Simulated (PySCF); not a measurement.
# The cost of calculations on CH6F3Si2

CH6F3Si2 has 12 atoms, and is taken here as neutral and with spin multiplicity 2. A run at the MP2/def2-TZVPP level (292 basis functions) finished in 5.0 min in PySCF, on 2 threads of an Intel Xeon Platinum 8259CL (Cascade Lake). Every run below took under ten minutes.

Neighbour distances: Si–Si 2.34 Å, C–F 1.32 Å, Si–H 1.49 to 1.59 Å. No bond of normal length joins Si2H6 and CF3, which come within 1.68 Å. The geometry comes from a search for a transition state. Single points, computed with PySCF 2.14.0. Settings: def2-TZVPP (292 functions); unrestricted; density fitting. Each run used 2 threads of an Intel Xeon Platinum 8259CL (Cascade Lake).
- SVWN5: 38 s; energy −915.71271 hartree, dipole 0.86 D
- ωB97M-V: 4.2 min; energy −920.15015 hartree, dipole 1.00 D
- MP2 (14 frozen orbitals): 5.0 min; energy −918.77339 hartree, correlation energy −1.14913 hartree

On like hardware and at like settings, ωB97M-V took about 6.6 times as long as SVWN5, and MP2 about 7.8 times.

The MP2 run was launched with `python input.py`.

Each time is the wall time of a single run on a shared host, where other jobs can slow it. The results hold for the settings shown, and need not be converged.
